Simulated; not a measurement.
GaAlBSiH4: results and run times by method

GaAlBSiH4 has 8 atoms, and is taken here with a charge of +1 and with spin multiplicity 1. A run at the r²SCAN-D4/def2-SVP level (102 basis functions) finished in 2.0 s, on 2 threads of an Intel Xeon Platinum 8259CL (Cascade Lake). Every run below took under ten seconds.

Neighbour distances: Al–Si 2.46 Å, Al–B 2.06 Å, B–H 1.19 to 1.22 Å. No bond of normal length joins AlBSiH3, Ga and H, which come within 1.96 Å. Single points, computed with an electronic-structure code. Each one ran with 2 threads of an Intel Xeon Platinum 8259CL (Cascade Lake).

Method     Basis                     Energy (hartree)  HOMO–LUMO gap (eV)  Wall time  Notes
r²SCAN-D4  def2-SVP (102 functions)  −2483.11838       0.49                2.0 s      no search from other starts
HF         STO-3G (45 functions)     −2451.78549       –                   1.9 s

No cost ratio is given, since the runs differ in settings.

The r²SCAN-D4/def2-SVP run was launched with:
    dft run input.yaml --threads 2 --pin off --max-ram 4350MiB --events-out events.jsonl --progress --plain --runs-dir runs

Each time is the wall time of a single run on a shared host, where other jobs can slow it. The times of the program are those of a development build of December 2026. Unless noted, its times include a search for a lower state from other starts. Results belong to these settings; their convergence is not shown here.
